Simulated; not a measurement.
# The cost of calculations on LaYS2

The system is a crystal of composition LaYS2. A relaxation of cell and atoms at the r²SCAN level (16 atoms, 4×4×4 k mesh) took 2.0 min, on 4 threads of an Intel Xeon 6975P-C (Granite Rapids).

Starting cell: 16 atoms, space group C2/m, edges of 6.986, 6.986 and 8.067 Å, angles of 90°, 106.8° and 99.6°, 23.20 Å³ per atom. Relaxations of cell and atoms, run with an electronic-structure code. Settings: a 4×4×4 k mesh; no spin polarisation.
- PBE (plane waves to 420 eV with PAW): 36 s on 4 threads of an AMD EPYC 9R45 (Zen 5); relaxed volume 23.23 Å³/atom, no gap
- PBEsol (plane waves to 420 eV with PAW): 3.7 min on 4 threads of an Arm Neoverse N1; relaxed volume 22.33 Å³/atom, no gap
- r²SCAN (plane waves to 500 eV with PAW): 2.0 min on 4 threads of an Intel Xeon 6975P-C (Granite Rapids); relaxed volume 23.24 Å³/atom, no gap

No ratio to PBE is drawn for r²SCAN, since the runs differ in hardware and settings.

The r²SCAN run was launched with `dft run input.yaml --threads 4 --pin off --max-ram 10240MiB --backend cpu --events-out ev --progress --plain --runs-dir out`.

Times are wall-clock times, each measured once on a host shared with other jobs, which makes it rough. The program was a development build of December 2026, and later builds may differ in speed. The results hold for the settings shown, and need not be converged.
